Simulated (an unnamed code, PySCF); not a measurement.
# Timings for C6H3FSSe: r²SCAN, CCSD(T) and more

C6H3FSSe (SMILES Fc1cc2[se]ccc2s1) has 12 atoms, and is taken here as neutral and with spin multiplicity 1. A run at the CCSD(T)/def2-SVP level (163 basis functions) took 20 s in the unnamed code, on 4 threads of an Intel Xeon 6975P-C (Granite Rapids).

Neighbour distances include: C–Se 1.88 to 1.89 Å, C–S 1.75 to 1.76 Å, C–F 1.33 Å, C–C 1.38 to 1.43 Å. Single points, run with the unnamed code. Each one ran with 4 threads of an Intel Xeon 6975P-C (Granite Rapids).
- MP2 (def2-TZVPP, 349 functions; 21 frozen orbitals): 11 s; energy −3127.48224 hartree, correlation energy −1.63355 hartree
- CCSD(T) (def2-SVP, 163 functions; 21 frozen orbitals): 20 s; energy −3126.44190 hartree, correlation energy −1.41123 hartree

No ratio is drawn from the two times, since the runs differ in settings.

Another geometry was used too. Neighbour distances include: C–Se 1.86 to 1.87 Å, C–S 1.73 to 1.74 Å, C–F 1.33 Å, C–C 1.36 to 1.41 Å. TDDFT calculation with polarisability and fields on a grid, run with PySCF 2.14.0 (with in-house routines). Settings: def2-SVPD (235 functions); density fitting; PBE0 (6 singlets and 2 triplets). Result: lowest singlet excitation 4.72 eV, HOMO–LUMO gap 5.31 eV.

Neighbour distances include: C–Se 1.86 to 1.87 Å, C–S 1.73 to 1.74 Å, C–F 1.33 Å, C–C 1.36 to 1.41 Å. Single point, run with the unnamed code. Settings: def2-SVP (163 functions); no search from other starts. r²SCAN-D4 took 1.4 s on 4 threads of an Intel Xeon 6975P-C (Granite Rapids). Result: energy −3129.13913 hartree.

The CCSD(T)/def2-SVP run was launched with `dft run input.yaml --threads 4 --pin off --max-ram 7830MiB --events-out events.jsonl --progress --plain --runs-dir runs`.

Each time is the wall time of a single run on a host shared with other jobs, which makes it rough. The times of the unnamed code are those of a development build of December 2026. Unless noted, its times include a search for a lower state from other starts. The results hold for the settings shown, and need not be converged.
